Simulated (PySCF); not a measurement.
The cost of calculations on C5H7F3

C5H7F3 (SMILES CCCC(F)=C(F)F) has 15 atoms, and is taken here as neutral and with spin multiplicity 1. An NMR calculation at the PBE0/pcSseg-1 level (171 basis functions) finished in 31 s in PySCF, on 1 thread of an Arm Neoverse V1. Every run below took under five minutes.

Neighbour distances: C–F 1.33 to 1.35 Å, C–C 1.33 to 1.54 Å, C–H 1.09 Å. NMR calculations with field gradients, run with PySCF 2.14.0 (with in-house routines). Settings: density fitting. Hardware for each run: 1 thread of an Arm Neoverse V1.

Method   Basis                        Mean C shielding (ppm)  Mean H shielding (ppm)  HOMO–LUMO gap (eV)  Wall time  Notes
LC-ωPBE  Sadlej pVTZ (255 functions)  124.8                   30.59                   10.79               74 s
PBE0     pcSseg-1 (171 functions)     110.2                   30.12                   7.91                31 s       also fields on a grid

No cost ratio is given, since the runs differ in settings.

Each time is the wall time of a single run on a shared host, where other jobs can slow it. The results hold for the settings shown, and need not be converged.
